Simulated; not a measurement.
# Si2N at 11 levels of theory: results, times and hardware

Si2N has 3 atoms, and is taken here as neutral and with spin multiplicity 2. A run at the CCSDT(Q)/cc-pVTZ level (98 basis functions) needed 56 s, on one NVIDIA H100 GPU and 2 threads of an AMD EPYC 7R13 (Zen 3). Every run below took under five minutes.

Neighbour distances: Si–Si 2.27 Å, Si–N 1.61 Å. Single points, computed with an electronic-structure code.

| Method | Basis | Energy (hartree) | Correlation energy (hartree) | Wall time | Hardware | Notes |
| --- | --- | --- | --- | --- | --- | --- |
| PBE | cc-pVTZ (98 functions) | −633.25798 | – | 14 s | 1 × NVIDIA H100 + 2 threads, AMD EPYC 7R13 (Zen 3) | unrestricted |
| r²SCAN | cc-pVTZ (98 functions) | −633.52041 | – | 18 s | 1 × NVIDIA H100 + 2 threads, AMD EPYC 7R13 (Zen 3) | unrestricted |
| HF | cc-pVTZ (98 functions) | −632.19979 | – | 14 s | 1 thread, AMD EPYC 7R13 (Zen 3) | unrestricted |
| HSE06 | cc-pVTZ (98 functions) | −633.27376 | – | 15 s | 1 × NVIDIA H100 + 2 threads, AMD EPYC 7R13 (Zen 3) | unrestricted |
| PBE0 | cc-pVTZ (98 functions) | −633.28810 | – | 10 s | 1 × NVIDIA H100 + 2 threads, AMD EPYC 7R13 (Zen 3) | unrestricted |
| ωB97M-V | cc-pVTZ (98 functions) | −633.53917 | – | 32 s | 1 × NVIDIA H100 + 2 threads, AMD EPYC 7R13 (Zen 3) | unrestricted |
| B2PLYP | cc-pVTZ (98 functions) | −633.31583 | – | 5.5 s | 1 × NVIDIA H100 + 2 threads, AMD EPYC 7R13 (Zen 3) | 11 frozen orbitals; unrestricted |
| MP2 | cc-pVDZ (50 functions) | −632.40910 | −0.24563 | 5.5 s | 1 thread, Arm Neoverse V1 | 11 frozen orbitals; unrestricted |
| RPA@PBE | cc-pVTZ (98 functions) | −632.79670 | −0.69432 | 4.5 s | 1 × NVIDIA H100 + 2 threads, AMD EPYC 7R13 (Zen 3) | 11 frozen orbitals; unrestricted |
| CCSD(T) | cc-pVTZ (98 functions) | −632.60235 | −0.40253 | 29 s | 1 × NVIDIA H100 + 2 threads, AMD EPYC 7R13 (Zen 3) | 11 frozen orbitals; unrestricted |
| CCSD(T) | def2-QZVPP (197 functions) | −632.63680 | −0.42458 | 4.6 min | 4 threads, Arm Neoverse V1 | 11 frozen orbitals; unrestricted |
| CCSDT(Q) | cc-pVTZ (98 functions) | −632.61511 | −0.46942 | 56 s | 1 × NVIDIA H100 + 2 threads, AMD EPYC 7R13 (Zen 3) | 11 frozen orbitals; restricted open-shell |

No ratio to PBE/cc-pVTZ is drawn for the higher levels, because of different hardware or settings or searches for a lower state. ⟨S²⟩ of the unrestricted determinant reaches 1.98, against 0.75 for a pure spin state. The T1 diagnostic reaches 0.096, so coupled cluster is less dependable here than usual.

The CCSDT(Q)/cc-pVTZ run was launched with `dft run in.yaml --threads 2 --pin off --events-out ev --progress --plain --max-ram 16896MiB --backend cuda --devices 0, --max-vram 18GiB`.

Times are wall-clock times, each measured once on a shared host, where other jobs can slow it. Other jobs may have used the GPU too. The times of the program are those of a development build of December 2026. Unless noted, its times include a search for a lower state from other starts. Results belong to these settings; their convergence is not shown here.
